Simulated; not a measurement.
Timings for C3H10Cl3FOSiTi: PBE, CCSD(T) and more

C3H10Cl3FOSiTi has 20 atoms, and is taken here as neutral and with spin multiplicity 1. A run at the CCSD(T)/def2-TZVPP level (527 basis functions) finished in 51 s, on one NVIDIA H100 GPU and 11 threads of an AMD EPYC 7R13 (Zen 3). Every run below took under a minute.

Neighbour distances include: Ti–Cl 2.19 to 2.23 Å, Ti–F 1.76 Å, Ti–O 2.21 Å, Si–O 1.71 Å. The geometry need not be a minimum. Single points, run with an electronic-structure code.

Method     Basis                       Energy (hartree)  Correlation energy (hartree)  HOMO–LUMO gap (eV)  Wall time  Hardware                                             Notes
LDA        def2-TZVPP (527 functions)  −2805.59649       –                             –                   2.1 s      1 × NVIDIA H100 + 11 threads, AMD EPYC 7R13 (Zen 3)
PBE-D4     def2-TZVPP (527 functions)  −2814.29101       –                             –                   2.1 s      1 × NVIDIA H100 + 11 threads, AMD EPYC 7R13 (Zen 3)
B97M-V     def2-TZVPP (527 functions)  −2814.85750       –                             –                   3.0 s      1 × NVIDIA H100 + 11 threads, AMD EPYC 7R13 (Zen 3)
r²SCAN-D4  def2-TZVPP (527 functions)  −2815.26898       –                             –                   2.6 s      1 × NVIDIA H100 + 11 threads, AMD EPYC 7R13 (Zen 3)
HF         STO-3G (89 functions)       −2779.67021       –                             –                   0.55 s     11 threads, AMD EPYC 7R13 (Zen 3)
B3LYP-D4   def2-TZVPP (527 functions)  −2815.66451       –                             –                   2.4 s      1 × NVIDIA H100 + 11 threads, AMD EPYC 7R13 (Zen 3)
PBE0-D4    def2-TZVPP (527 functions)  −2814.45067       –                             5.33                2.3 s      1 × NVIDIA H100 + 11 threads, AMD EPYC 7R13 (Zen 3)
ωB97M-V    def2-TZVPP (527 functions)  −2815.26617       –                             –                   3.3 s      1 × NVIDIA H100 + 11 threads, AMD EPYC 7R13 (Zen 3)
PBE-QIDH   def2-TZVPP (527 functions)  −2813.95081       –                             –                   3.4 s      1 × NVIDIA H100 + 11 threads, AMD EPYC 7R13 (Zen 3)  30 frozen orbitals
MP2        def2-QZVPP (958 functions)  −2812.53284       −2.34755                      –                   6.0 s      1 × NVIDIA H100 + 11 threads, AMD EPYC 7R13 (Zen 3)  30 frozen orbitals
RPA@PBE    def2-TZVPP (527 functions)  −2813.41824       −3.49146                      –                   3.8 s      1 × NVIDIA H100 + 11 threads, AMD EPYC 7R13 (Zen 3)  30 frozen orbitals
CCSD(T)    def2-TZVPP (527 functions)  −2812.46167       −2.35261                      –                   51 s       1 × NVIDIA H100 + 11 threads, AMD EPYC 7R13 (Zen 3)  30 frozen orbitals

No ratio to PBE-D4/def2-TZVPP is drawn for the higher levels, because of different settings or a GPU on a shared host.

The CCSD(T)/def2-TZVPP run was launched with:
    dft run in.yaml --threads 11 --pin off --events-out ev --progress --plain --max-ram 110592MiB --backend cuda --devices 0, --max-vram 75GiB

Times are wall-clock times, each measured once on a shared host, where other jobs can slow it. The times of the program are those of a development build of December 2026. Unless noted, its times include a search for a lower state from other starts. The results hold for the settings shown, and need not be converged.
